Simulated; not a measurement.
What PBE and CCSD(T) cost for Si2H8

Si2H8 has 10 atoms, and is taken here as neutral and with spin multiplicity 1. A run at the CCSD(T)/def2-TZVPP level (196 basis functions) finished in 26 s, on 2 threads of an Arm Neoverse V2. Every run below took under a minute.

Neighbour distances: Si–H 1.48 to 1.73 Å. No bond of normal length joins SiH4, SiH3 and H, which come within 0.83 Å. Single points, run with an electronic-structure code. Each run used 2 threads of an Arm Neoverse V2.

Method     Basis                       Energy (hartree)  Correlation energy (hartree)  HOMO–LUMO gap (eV)  Wall time  Notes
LDA        def2-TZVPP (196 functions)  −581.27164        –                             –                   0.90 s
PBE-D4     def2-TZVPP (196 functions)  −583.37422        –                             –                   1.5 s
B97M-V     def2-TZVPP (196 functions)  −583.54318        –                             –                   7.5 s
r²SCAN-D4  def2-TZVPP (196 functions)  −583.62778        –                             –                   3.2 s
HF         STO-3G (26 functions)       −575.65877        –                             –                   0.10 s
B3LYP-D4   def2-TZVPP (196 functions)  −583.75862        –                             –                   1.8 s
PBE0-D4    def2-TZVPP (196 functions)  −583.43703        –                             5.81                1.9 s
ωB97M-V    def2-TZVPP (196 functions)  −583.61275        –                             –                   7.0 s
PBE-QIDH   def2-TZVPP (196 functions)  −583.25978        –                             –                   3.8 s      10 frozen orbitals
MP2        def2-QZVPP (380 functions)  −582.75532        −0.32357                      –                   13 s       10 frozen orbitals
RPA@PBE    def2-TZVPP (196 functions)  −583.02299        −0.64632                      –                   3.2 s      10 frozen orbitals
CCSD(T)    def2-TZVPP (196 functions)  −582.78695        −0.37394                      –                   26 s       10 frozen orbitals

At the same numerical settings on the same kind of machine, PBE-QIDH/def2-TZVPP took about 2.5 times as long as PBE-D4/def2-TZVPP, RPA@PBE/def2-TZVPP about 2.1 times and CCSD(T)/def2-TZVPP about 17 times. No ratio to PBE-D4/def2-TZVPP is drawn for MP2/def2-QZVPP, since the runs differ in settings.

The CCSD(T)/def2-TZVPP run was launched with:
    dft run in.yaml --threads 2 --pin off --events-out ev --progress --plain --max-ram 4352MiB

Each time is the wall time of a single run on a host shared with other jobs, which makes it rough. The program was a development build of December 2026, and later builds may differ in speed. Unless noted, its times include a search for a lower state from other starts. Results belong to these settings; their convergence is not shown here.
